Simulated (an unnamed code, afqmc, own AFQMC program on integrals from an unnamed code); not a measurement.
# What PBE and CCSDT(Q) cost for AlBSi

AlBSi has 3 atoms, and is taken here as neutral and with spin multiplicity 3, which need not be its ground state. A run at the CCSDT(Q)/cc-pVTZ level (98 basis functions) finished in 18 s in the unnamed code, on one NVIDIA H100 GPU and 2 threads of an AMD EPYC 7R13 (Zen 3).

Neighbour distances: Al–Si 2.41 Å, B–Si 1.86 Å, Al–B 1.96 Å. Single points, run with the unnamed code. Settings: unrestricted.

| Method | Basis | Energy (hartree) | Correlation energy (hartree) | Wall time | Hardware | Notes |
| --- | --- | --- | --- | --- | --- | --- |
| PBE | cc-pVTZ (98 functions) | −556.31740 | – | 2.5 s | 1 × NVIDIA H100 + 2 threads, AMD EPYC 7R13 (Zen 3) |  |
| r²SCAN | cc-pVTZ (98 functions) | −556.56698 | – | 3.2 s | 1 × NVIDIA H100 + 2 threads, AMD EPYC 7R13 (Zen 3) |  |
| HF | cc-pVTZ (98 functions) | −555.39846 | – | 8.5 s | 1 thread, AMD EPYC 7R13 (Zen 3) |  |
| B3LYP | cc-pVTZ (98 functions) | −556.66843 | – | 2.2 s | 1 × NVIDIA H100 + 2 threads, AMD EPYC 7R13 (Zen 3) |  |
| HSE06 | cc-pVTZ (98 functions) | −556.34931 | – | 3.8 s | 1 × NVIDIA H100 + 2 threads, AMD EPYC 7R13 (Zen 3) |  |
| ωB97M-V | cc-pVTZ (98 functions) | −556.58171 | – | 4.1 s | 1 × NVIDIA H100 + 2 threads, AMD EPYC 7R13 (Zen 3) |  |
| B2PLYP | cc-pVTZ (98 functions) | −556.36918 | – | 2.8 s | 1 × NVIDIA H100 + 2 threads, AMD EPYC 7R13 (Zen 3) | 11 frozen orbitals |
| MP2 | def2-QZVPP (197 functions) | −555.64614 | −0.23942 | 38 s | 1 thread, Arm Neoverse V2 | 11 frozen orbitals |
| RPA@PBE | cc-pVTZ (98 functions) | −555.81796 | −0.45140 | 4.7 s | 1 × NVIDIA H100 + 2 threads, AMD EPYC 7R13 (Zen 3) | 11 frozen orbitals |
| CCSD(T) | cc-pVTZ (98 functions) | −555.67803 | −0.27955 | 6.5 s | 1 × NVIDIA H100 + 2 threads, AMD EPYC 7R13 (Zen 3) | 11 frozen orbitals |
| CCSD(T) | def2-QZVPP (197 functions) | −555.69904 | −0.29231 | 2.7 min | 4 threads, Arm Neoverse V2 | 11 frozen orbitals |
| CCSDT(Q) | cc-pVTZ (98 functions) | −555.68324 | −0.28476 | 18 s | 1 × NVIDIA H100 + 2 threads, AMD EPYC 7R13 (Zen 3) | 11 frozen orbitals |

No ratio to PBE/cc-pVTZ is drawn for the higher levels, because of different hardware or settings or searches for a lower state. ⟨S²⟩ of the unrestricted determinant reaches 2.40, against 2.00 for a pure spin state. CCSDT(Q)/cc-pVTZ lies 5.21 millihartree below CCSD(T)/cc-pVTZ. The T1 diagnostic reaches 0.083, so coupled cluster is less dependable here than usual.

The geometry is the same as above. Single point, computed with afqmc (an in-house AFQMC program). Settings: cc-pVDZ (50 functions); unrestricted; 10 correlated electrons; integrals made beforehand. AFQMC/CISD (phaseless, with the CISD trial state; statistical error 1.00 millihartree) result: energy −555.61842 hartree.

The CCSDT(Q)/cc-pVTZ run was launched with `dft run in.yaml --threads 2 --pin off --events-out ev --progress --plain --max-ram 23808MiB --backend cuda --devices 0, --max-vram 18GiB`.

Each time is the wall time of a single run on a shared host, where other jobs can slow it. Other jobs may have used the GPU too. The times of the unnamed code are those of a development build of December 2026. Unless noted, its times include a search for a lower state from other starts. Results belong to these settings; their convergence is not shown here.
